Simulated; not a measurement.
Timings for C2H7NSeSi2: r²SCAN, CCSD(T) and more

C2H7NSeSi2 (SMILES C[SiH](C#N)[Se][SiH3]) has 13 atoms, and is taken here as neutral and with spin multiplicity 1. A run at the CCSD(T)/def2-SVP level (145 basis functions) needed 27 s, on 4 threads of an Arm Neoverse V1. Every run below took under a minute.

Neighbour distances include: Si–Se 2.28 to 2.29 Å, Si–C 1.86 Å, C–N 1.16 Å, Si–H 1.49 Å. Single points, run with an electronic-structure code. Each one ran with 4 threads of an Arm Neoverse V1.

Method   Basis                       Energy (hartree)  Correlation energy (hartree)  HOMO–LUMO gap (eV)  Dipole (D)  Wall time  Notes
PBE0     def2-SVPD (205 functions)   −3114.51066       –                             6.39                3.51        7.2 s      also forces
MP2      def2-TZVPP (323 functions)  −3113.14540       −1.03196                      –                   –           9.9 s      22 frozen orbitals
CCSD(T)  def2-SVP (145 functions)    −3112.39149       −0.93810                      –                   –           27 s       22 frozen orbitals

No ratio to PBE0/def2-SVPD is drawn for MP2/def2-TZVPP or CCSD(T)/def2-SVP, since the runs differ in settings.

Another geometry was used too. Neighbour distances include: Si–Se 2.29 to 2.30 Å, Si–C 1.87 to 1.90 Å, C–N 1.15 Å, Si–H 1.45 to 1.46 Å. Single point, run with an electronic-structure code. Settings: def2-SVP (145 functions); no search from other starts. r²SCAN-D4 took 2.2 s on 4 threads of an Arm Neoverse V1. Result: energy −3115.04927 hartree.

The CCSD(T)/def2-SVP run was launched with:
    dft run input.yaml --threads 4 --pin off --max-ram 7830MiB --events-out events.jsonl --progress --plain --runs-dir runs

Each time is the wall time of a single run on a host shared with other jobs, which makes it rough. The program was a development build of December 2026, and later builds may differ in speed. Unless noted, its times include a search for a lower state from other starts. Results belong to these settings; their convergence is not shown here.
